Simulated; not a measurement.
# C8H16 at 11 levels of theory: results, times and hardware

C8H16 (SMILES CCC1CCCC1C) has 24 atoms, and is taken here as neutral and with spin multiplicity 1. A run at the CCSD(T)/def2-TZVPP level (472 basis functions) took 31 s, on one NVIDIA H100 GPU and 4 threads of an AMD EPYC 7R13 (Zen 3).

Neighbour distances: C–C 1.51 to 1.54 Å, C–H 1.09 to 1.10 Å. Single points, computed with an electronic-structure code. Each run used one NVIDIA H100 GPU and 4 threads of an AMD EPYC 7R13 (Zen 3).

| Method | Basis | Energy (hartree) | Correlation energy (hartree) | HOMO–LUMO gap (eV) | Dipole (D) | Wall time | Notes |
| --- | --- | --- | --- | --- | --- | --- | --- |
| BLYP-D4 | def2-TZVPP (472 functions) | −314.45252 | – | 7.45 | – | 5.5 s |  |
| revPBE-D4 | def2-TZVPP (472 functions) | −314.57209 | – | 7.59 | – | 3.4 s |  |
| B97M-V | def2-TZVPP (472 functions) | −314.62740 | – | 8.06 | – | 8.0 s |  |
| r²SCAN-D4 | def2-TZVPP (472 functions) | −314.41677 | – | 8.47 | 0.06 | 7.0 s | also forces |
| HSE06-D4 | def2-TZVPP (472 functions) | −314.21894 | – | 8.87 | – | 3.3 s |  |
| LC-ωPBE | def2-TZVPP (472 functions) | −314.42485 | – | 14.42 | – | 4.3 s |  |
| PBE0-D4 | def2-TZVPP (472 functions) | −314.24063 | – | 9.65 | – | 4.4 s |  |
| PBE-QIDH | def2-TZVPP (472 functions) | −314.18704 | – | – | – | 4.8 s | 8 frozen orbitals |
| MP2 | def2-QZVPP (936 functions) | −313.87484 | −1.48001 | – | – | 7.0 s | 8 frozen orbitals |
| RPA@PBE | def2-TZVPP (472 functions) | −314.64012 | −2.33236 | – | – | 13 s | 8 frozen orbitals |
| CCSD(T) | def2-TZVPP (472 functions) | −313.91520 | −1.53470 | – | – | 31 s | 8 frozen orbitals |

No ratio to BLYP-D4/def2-TZVPP is drawn for the higher levels, because of different settings or a GPU on a shared host.

The CCSD(T)/def2-TZVPP run was launched with `dft run in.yaml --threads 4 --pin off --events-out ev --progress --plain --max-ram 66560MiB --backend cuda --devices 0, --max-vram 37GiB`.

Each time is the wall time of a single run on a host shared with other jobs, which makes it rough. Other jobs may have used the GPU too. The times of the program are those of a development build of December 2026. Unless noted, its times include a search for a lower state from other starts. The results hold for the settings shown, and need not be converged.
